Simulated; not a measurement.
The cost of calculations on Zn2SO

The system is a crystal of composition Zn2SO. A run at the HSE06 level (4 atoms, 4×4×4 k mesh) finished in 12 s, on 4 threads of an Arm Neoverse V1. Every run below took under a minute.

Cell: 4 atoms, space group R-3m, edges of 5.690 Å, angles of 34°, 12.83 Å³ per atom. Single points with forces and stress, computed with an electronic-structure code. Settings: no spin polarisation.

Method  Basis        k mesh    Gap (eV)  Pressure (GPa)  Largest force (eV/Å)  Wall time  Hardware                    Notes
PBE     PAW, 420 eV  10×10×10  none      4.1             0.040                 3.3 s      2 threads, Arm Neoverse V2  also bands on a path
r²SCAN  PAW, 500 eV  6×6×6     none      0.1             0.021                 2.2 s      4 threads, Arm Neoverse V1
HSE06   PAW, 420 eV  4×4×4     0.37      1.4             0.013                 12 s       4 threads, Arm Neoverse V1

No ratio to PBE is drawn for r²SCAN or HSE06, since the runs differ in hardware and settings.

The HSE06 run was launched with:
    dft run input.yaml --threads 4 --pin off --max-ram 3686MiB --backend cpu --events-out ev --progress --plain --runs-dir out

Times are wall-clock times, each measured once on a host shared with other jobs, which makes it rough. The times of the program are those of a development build of December 2026. Gaps are read on the k mesh, which can miss the band edges. The results hold for the settings shown, and need not be converged.
